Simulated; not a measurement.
# How long does CCSD(T) take for C6H8Si?

C6H8Si (SMILES C#CC=CC(=C)[SiH3]) has 15 atoms, and is taken here as neutral and with spin multiplicity 1. A run at the CCSD(T)/def2-SVP level (142 basis functions) finished in 18 s, on 2 threads of an Intel Xeon 6975P-C (Granite Rapids). Every run below took under a minute.

Neighbour distances: Si–C 1.89 Å, C–C 1.22 to 1.45 Å, Si–H 1.49 Å, C–H 1.07 to 1.10 Å. Single points, run with an electronic-structure code. Each run used 2 threads of an Intel Xeon 6975P-C (Granite Rapids).

| Method | Basis | Energy (hartree) | Correlation energy (hartree) | Wall time | Notes |
| --- | --- | --- | --- | --- | --- |
| MP2 | def2-TZVPP (340 functions) | −521.85155 | −1.06698 | 11 s | 11 frozen orbitals |
| CCSD(T) | def2-SVP (142 functions) | −521.41204 | −0.98492 | 18 s | 11 frozen orbitals |

No cost ratio is given, since the runs differ in settings.

Another geometry was used too. Neighbour distances: Si–C 1.89 Å, C–C 1.20 to 1.45 Å, Si–H 1.46 to 1.47 Å, C–H 1.05 to 1.09 Å. Single point, computed with an electronic-structure code. Settings: def2-SVP (142 functions); no search from other starts. r²SCAN-D4 took 1.6 s on 2 threads of an Intel Xeon 6975P-C (Granite Rapids). Result: energy −522.39050 hartree, HOMO–LUMO gap 3.54 eV.

The CCSD(T)/def2-SVP run was launched with `dft run input.yaml --threads 2 --pin off --max-ram 5220MiB --events-out events.jsonl --progress --plain --runs-dir runs`.

Each time is the wall time of a single run on a shared host, where other jobs can slow it. The times of the program are those of a development build of December 2026. Unless noted, its times include a search for a lower state from other starts. Results belong to these settings; their convergence is not shown here.
